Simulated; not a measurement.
# How long does r²SCAN take for CaRh2?

The system is a crystal of composition CaRh2. A relaxation of cell and atoms at the r²SCAN level (6 atoms, 10×10×10 k mesh) finished in 97 s, on 1 thread of an Arm Neoverse V2.

Starting cell: 6 atoms, space group Fd-3m, edges of 5.313 Å, angles of 60°, 17.68 Å³ per atom. Relaxations of cell and atoms, computed with an electronic-structure code. Settings: a 10×10×10 k mesh; no spin polarisation.

| Method | Basis | Relaxed volume (Å³/atom) | Gap (eV) | Wall time | Hardware |
| --- | --- | --- | --- | --- | --- |
| PBE | PAW, 420 eV | 18.04 | none | 66 s | 1 thread, Arm Neoverse V1 |
| r²SCAN | PAW, 500 eV | 17.59 | none | 97 s | 1 thread, Arm Neoverse V2 |

No cost ratio is given, since the runs differ in hardware and settings.

The r²SCAN run was launched with `dft run input.yaml --threads 1 --pin off --max-ram 2560MiB --backend cpu --events-out ev --progress --plain --runs-dir out`.

Times are wall-clock times, each measured once on a host shared with other jobs, which makes it rough. The times of the program are those of a development build of December 2026. The results hold for the settings shown, and need not be converged.
